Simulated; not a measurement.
# How long does CCSD(T) take for SiNH6S?

SiNH6S has 9 atoms, and is taken here as neutral and with spin multiplicity 2. A run at the CCSD(T)/def2-TZVPP level (199 basis functions) finished in 2.0 min, on 4 threads of an Arm Neoverse V1. Every run below took under five minutes.

Neighbour distances: Si–N 1.71 Å, S–H 1.34 Å, Si–H 1.48 to 1.58 Å, N–H 1.01 Å. No bond of normal length joins SiNH5 and HS, which come within 1.83 Å. Single points, run with an electronic-structure code. Settings: unrestricted. Each run used 4 threads of an Arm Neoverse V1.

| Method | Basis | Energy (hartree) | Correlation energy (hartree) | Wall time | Notes |
| --- | --- | --- | --- | --- | --- |
| BLYP-D4 | def2-TZVPP (199 functions) | −746.04275 | – | 2.4 s |  |
| PBE-D4 | def2-TZVPP (199 functions) | −745.66696 | – | 2.4 s |  |
| B97M-V | def2-TZVPP (199 functions) | −745.87117 | – | 11 s |  |
| r²SCAN-D4 | def2-TZVPP (199 functions) | −745.97361 | – | 6.5 s |  |
| HF | STO-3G (29 functions) | −735.93286 | – | 0.15 s |  |
| B3LYP-D4 | def2-TZVPP (199 functions) | −746.11688 | – | 3.9 s |  |
| PBE0-D4 | def2-TZVPP (199 functions) | −745.73184 | – | 3.9 s |  |
| ωB97M-V | def2-TZVPP (199 functions) | −745.97105 | – | 12 s |  |
| B2PLYP | def2-TZVPP (199 functions) | −745.75978 | – | 6.0 s | 11 frozen orbitals |
| MP2 | def2-QZVPP (377 functions) | −745.01404 | −0.56150 | 23 s | 11 frozen orbitals |
| RPA@PBE | def2-TZVPP (199 functions) | −745.31879 | −0.94142 | 4.9 s | 11 frozen orbitals |
| CCSD(T) | def2-TZVPP (199 functions) | −745.02412 | −0.59558 | 2.0 min | 11 frozen orbitals |

No ratio to PBE-D4/def2-TZVPP is drawn for the higher levels, because of different settings or searches for a lower state.

The CCSD(T)/def2-TZVPP run was launched with `dft run in.yaml --threads 4 --pin off --events-out ev --progress --plain --max-ram 9574MiB`.

Times are wall-clock times, each measured once on a shared host, where other jobs can slow it. The program was a development build of December 2026, and later builds may differ in speed. Unless noted, its times include a search for a lower state from other starts. Results belong to these settings; their convergence is not shown here.
